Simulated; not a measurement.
# C4H9CuS at 7 levels of theory: results, times and hardware

C4H9CuS has 15 atoms, and is taken here as neutral and with spin multiplicity 3, which need not be its ground state. A run at the CCSD(T)/def2-SVP level (150 basis functions) took 2.5 min, on 4 threads of an Arm Neoverse V2, building on an earlier run. Every run below took under five minutes.

Neighbour distances include: Cu–S 2.22 Å, Cu–C 1.86 Å, C–S 1.82 Å, C–C 1.44 Å. Single points, computed with an electronic-structure code. Settings: unrestricted; no search from other starts; started from an earlier run. Hardware for each run: 4 threads of an Arm Neoverse V2.

| Method | Basis | Energy (hartree) | Correlation energy (hartree) | Wall time | Notes |
| --- | --- | --- | --- | --- | --- |
| PBE-D4 | def2-TZVP (260 functions) | −2195.90535 | – | 6.0 s |  |
| revPBE-D4 | def2-TZVP (260 functions) | −2196.35008 | – | 6.0 s |  |
| r²SCAN-D4 | def2-TZVP (260 functions) | −2196.39851 | – | 14 s |  |
| HF | def2-TZVP (260 functions) | −2193.12884 | – | 11 s |  |
| PBE0-D4 | def2-TZVP (260 functions) | −2195.94999 | – | 13 s |  |
| MP2 | def2-TZVP (260 functions) | −2194.40370 | −1.27485 | 9.0 s | 18 frozen orbitals |
| CCSD(T) | def2-SVP (150 functions) | −2193.66148 | −1.07276 | 2.5 min | 18 frozen orbitals |

No ratio to PBE-D4/def2-TZVP is drawn for the higher levels, because of different settings or a start from an earlier run.

The CCSD(T)/def2-SVP run was launched with `dft run in.yaml --threads 4 --pin off --events-out ev --progress --plain --max-ram 4787MiB`.

Each time is the wall time of a single run on a shared host, where other jobs can slow it. The program was a development build of December 2026, and later builds may differ in speed. Results belong to these settings; their convergence is not shown here.
